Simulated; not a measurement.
How long does MP2 take for Ir20?

Ir20 has 20 atoms, and is taken here with a charge of +1 and with spin multiplicity 2. A run at the MP2/def2-SVP level (640 basis functions) finished in 1.9 min, on one NVIDIA H100 GPU and 4 threads of an AMD EPYC 7R13 (Zen 3), building on an earlier run. Every run below took under five minutes.

Neighbour distances: Ir–Ir 2.34 to 3.04 Å. Single points, computed with an electronic-structure code. Settings: unrestricted; no search from other starts; core potential; started from an earlier run. Each one ran with one NVIDIA H100 GPU and 4 threads of an AMD EPYC 7R13 (Zen 3).

Method     Basis                      Energy (hartree)  Correlation energy (hartree)  Wall time  Notes
PBE-D4     def2-TZVP (800 functions)  −2088.89393       –                             1.7 min    density fitting; also forces
r²SCAN-D4  def2-TZVP (800 functions)  −2088.63636       –                             1.8 min    density fitting
HF         def2-TZVP (800 functions)  −2068.69223       –                             1.9 min    density fitting
PBE0-D4    def2-TZVP (800 functions)  −2087.18987       –                             2.2 min    density fitting
MP2        def2-SVP (640 functions)   −2076.85411       −8.47942                      1.9 min    no frozen orbitals

No ratio to PBE-D4/def2-TZVP is drawn for r²SCAN-D4/def2-TZVP, PBE0-D4/def2-TZVP or MP2/def2-SVP, since the runs differ in settings. ⟨S²⟩ of the unrestricted determinant reaches 18.98, against 0.75 for a pure spin state.

The MP2/def2-SVP run was launched with:
    dft run in.yaml --threads 4 --pin off --events-out ev --progress --plain --max-ram 46080MiB --backend cuda --devices 0, --max-vram 37GiB

Times are wall-clock times, each measured once on a shared host, where other jobs can slow it. Other jobs may have used the GPU too. The times of the program are those of a development build of December 2026. Results belong to these settings; their convergence is not shown here.
